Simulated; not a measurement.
# The cost of calculations on C2H2Cl

C2H2Cl (SMILES [CH][CH].[Cl]) has 5 atoms, and is taken here as neutral and with spin multiplicity 2. A run at the r²SCAN-D4/def2-SVP level (56 basis functions) took 1.1 s, on 2 threads of an Intel Xeon Platinum 8375C (Ice Lake). Every run below took under ten seconds.

Neighbour distances: C–C 1.19 Å, C–H 1.05 to 1.08 Å. No bond of normal length joins C2H2 and Cl, which come within 1.91 Å. Single points, run with an electronic-structure code. Settings: unrestricted. Hardware for each run: 2 threads of an Intel Xeon Platinum 8375C (Ice Lake).
- r²SCAN-D4 (def2-SVP, 56 functions; no search from other starts): 1.1 s; energy −537.16940 hartree
- HF (STO-3G, 21 functions): 0.38 s; energy −530.38197 hartree

No ratio is drawn from the two times, since the runs differ in settings.

The r²SCAN-D4/def2-SVP run was launched with `dft run input.yaml --threads 2 --pin off --max-ram 4350MiB --events-out events.jsonl --progress --plain --runs-dir runs`.

Each time is the wall time of a single run on a shared host, where other jobs can slow it. The program was a development build of December 2026, and later builds may differ in speed. Unless noted, its times include a search for a lower state from other starts. Results belong to these settings; their convergence is not shown here.
